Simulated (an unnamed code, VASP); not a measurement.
# How long does HSE06 take for ZrSnO4?

The system is a crystal of composition ZrSnO4. A run at the HSE06 level (6 atoms, 4×4×4 k mesh) needed 30 s in the unnamed code, on 4 threads of an Intel Xeon Platinum 8488C (Sapphire Rapids).

Cell: 6 atoms, space group P4/mmm, edges of 3.595, 3.595 and 5.086 Å, angles of 90°, 10.96 Å³ per atom. Single points with forces, stress and bands on a path, run with the unnamed code. Settings: no spin polarisation. Each run used 4 threads of an Intel Xeon Platinum 8488C (Sapphire Rapids).

| Method | Basis | k mesh | Gap (eV) | Pressure (GPa) | Largest force (eV/Å) | Wall time | Notes |
| --- | --- | --- | --- | --- | --- | --- | --- |
| PBE | PAW, 420 eV | 8×8×6 | 0.82 | 6.6 | 0.181 | 2.4 s |  |
| r²SCAN | PAW, 500 eV | 8×8×6 | 1.33 | 0.0 | 0.001 | 3.2 s | also fields on a grid |
| HSE06 | PAW, 420 eV | 4×4×4 | 2.19 | −2.7 | 0.029 | 30 s |  |
| PBE0 | PAW, 420 eV | 4×4×4 | 2.91 | −2.7 | 0.024 | 27 s | also fields on a grid |

No ratio to PBE is drawn for r²SCAN, HSE06 or PBE0, since the runs differ in settings.

Starting cell: 6 atoms, space group P4/mmm, edges of 3.632, 3.632 and 5.135 Å, angles of 90°, 11.29 Å³ per atom. Relaxations of cell and atoms, run with VASP 6.6.1. Settings: a 6×6×4 k mesh; no spin polarisation.

| Method | Basis | Relaxed volume (Å³/atom) | Gap (eV) |
| --- | --- | --- | --- |
| PBEsol | PAW (O, Sn_d, Zr_sv), 600 eV | 10.95 | 0.68 |
| r²SCAN | PAW (O, Sn_d, Zr_sv), 660 eV | 10.99 | 1.32 |

r²SCAN includes a first relaxation with PBE.

The HSE06 run was launched with `dft run input.yaml --threads 4 --pin off --max-ram 6451MiB --backend cpu --events-out ev --progress --plain --runs-dir out`.

Each time is the wall time of a single run on a shared host, where other jobs can slow it. The unnamed code was a development build of December 2026, and later builds may differ in speed. Gaps are read on the k mesh, which can miss the band edges. The results hold for the settings shown, and need not be converged.
